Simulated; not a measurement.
# CH6AlAsCl2 at 2 levels of theory: results, times and hardware

CH6AlAsCl2 has 11 atoms, and is taken here with a charge of −1 and with spin multiplicity 2. A run at the B97/cc-pVTZ level (259 basis functions) took 4.0 min, on 4 threads of an Arm Neoverse V2. Every run below took under five minutes.

Neighbour distances include: Al–As 2.66 Å, Al–Cl 2.12 Å, Al–C 1.94 Å, As–H 1.51 Å. Single points with forces, run with an electronic-structure code. Settings: unrestricted. Hardware for each run: 4 threads of an Arm Neoverse V2.

| Method | Basis | Energy (hartree) | Wall time | Notes |
| --- | --- | --- | --- | --- |
| RPBE-D3(BJ) | aug-cc-pVTZ (393 functions) | −3440.52324 | 12 s | no search from other starts |
| B97 | cc-pVTZ (259 functions) | −3440.36530 | 4.0 min |  |

No ratio is drawn from the two times, since the runs differ in settings.

The B97/cc-pVTZ run was launched with `dft run in.yaml --threads 4 --pin off --events-out ev --progress --plain --max-ram 11315MiB`.

Times are wall-clock times, each measured once on a shared host, where other jobs can slow it. The times of the program are those of a development build of December 2026. Unless noted, its times include a search for a lower state from other starts. The results hold for the settings shown, and need not be converged.
